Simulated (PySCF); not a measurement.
# C8H16O: results and run times by method

C8H16O (SMILES COC(C)=C(C)C(C)C) has 25 atoms, and is taken here as neutral and with spin multiplicity 1. An NMR calculation at the PBE0/6-31G* level (158 basis functions) needed 68 s in PySCF, on 1 thread of an Intel Xeon at 2.5 GHz. Every run below took under five minutes.

Neighbour distances: C–O 1.39 to 1.40 Å, C–C 1.34 to 1.53 Å, C–H 1.08 to 1.10 Å. NMR calculations, computed with PySCF 2.14.0 (with in-house routines). Settings: 6-31G* (158 functions); density fitting. Each run used 1 thread of an Intel Xeon at 2.5 GHz.

| Method | Mean C shielding (ppm) | Mean H shielding (ppm) | HOMO–LUMO gap (eV) | Wall time |
| --- | --- | --- | --- | --- |
| BHandHLYP | 143.5 | 30.66 | 9.30 | 72 s |
| PBE0 | 143.6 | 30.44 | 7.06 | 68 s |

Each time is the wall time of a single run on a shared host, where other jobs can slow it. Results belong to these settings; their convergence is not shown here.
